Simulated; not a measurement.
# Timings for SiAsH3: PBE, CCSDT(Q) and more

SiAsH3 has 5 atoms, and is taken here with a charge of +1 and with spin multiplicity 4, which need not be its ground state. A run at the CCSDT(Q)/cc-pVTZ level (119 basis functions) needed 23 s, on one NVIDIA H100 GPU and 2 threads of an AMD EPYC 7R13 (Zen 3). Every run below took under a minute.

Neighbour distances: Si–As 2.36 Å, Si–H 1.49 Å. Single points, run with an electronic-structure code. Settings: unrestricted.

| Method | Basis | Energy (hartree) | Correlation energy (hartree) | Wall time | Hardware | Notes |
| --- | --- | --- | --- | --- | --- | --- |
| PBE | cc-pVTZ (119 functions) | −2526.32515 | – | 3.6 s | 1 × NVIDIA H100 + 2 threads, AMD EPYC 7R13 (Zen 3) |  |
| r²SCAN | cc-pVTZ (119 functions) | −2526.78027 | – | 2.6 s | 1 × NVIDIA H100 + 2 threads, AMD EPYC 7R13 (Zen 3) |  |
| HF | cc-pVTZ (119 functions) | −2524.60449 | – | 2.0 s | 1 thread, AMD EPYC 7R13 (Zen 3) |  |
| B3LYP | cc-pVTZ (119 functions) | −2526.88202 | – | 3.7 s | 1 × NVIDIA H100 + 2 threads, AMD EPYC 7R13 (Zen 3) |  |
| PBE0 | cc-pVTZ (119 functions) | −2526.42328 | – | 5.0 s | 1 × NVIDIA H100 + 2 threads, AMD EPYC 7R13 (Zen 3) |  |
| ωB97M-V | cc-pVTZ (119 functions) | −2526.66354 | – | 2.8 s | 1 × NVIDIA H100 + 2 threads, AMD EPYC 7R13 (Zen 3) |  |
| B2PLYP | cc-pVTZ (119 functions) | −2526.28367 | – | 2.6 s | 1 × NVIDIA H100 + 2 threads, AMD EPYC 7R13 (Zen 3) | 19 frozen orbitals |
| MP2 | 6-31G* (60 functions) | −2524.36422 | −0.12751 | 1.9 s | 1 thread, Arm Neoverse V2 | 19 frozen orbitals; also forces |
| RPA@PBE | cc-pVTZ (119 functions) | −2524.97816 | −0.41102 | 3.4 s | 1 × NVIDIA H100 + 2 threads, AMD EPYC 7R13 (Zen 3) | 19 frozen orbitals |
| CCSD(T) | cc-pVTZ (119 functions) | −2524.83885 | −0.23433 | 7.5 s | 1 × NVIDIA H100 + 2 threads, AMD EPYC 7R13 (Zen 3) | 19 frozen orbitals |
| CCSDT(Q) | cc-pVTZ (119 functions) | −2524.84052 | −0.23600 | 23 s | 1 × NVIDIA H100 + 2 threads, AMD EPYC 7R13 (Zen 3) | 19 frozen orbitals |

No ratio to PBE/cc-pVTZ is drawn for the higher levels, because of different hardware or settings or searches for a lower state. CCSDT(Q)/cc-pVTZ lies 1.67 millihartree below CCSD(T)/cc-pVTZ.

The CCSDT(Q)/cc-pVTZ run was launched with `dft run in.yaml --threads 2 --pin off --events-out ev --progress --plain --max-ram 24576MiB --backend cuda --devices 0, --max-vram 18GiB`.

Times are wall-clock times, each measured once on a host shared with other jobs, which makes it rough. Other jobs may have used the GPU too. The program was a development build of December 2026, and later builds may differ in speed. Unless noted, its times include a search for a lower state from other starts. The results hold for the settings shown, and need not be converged.
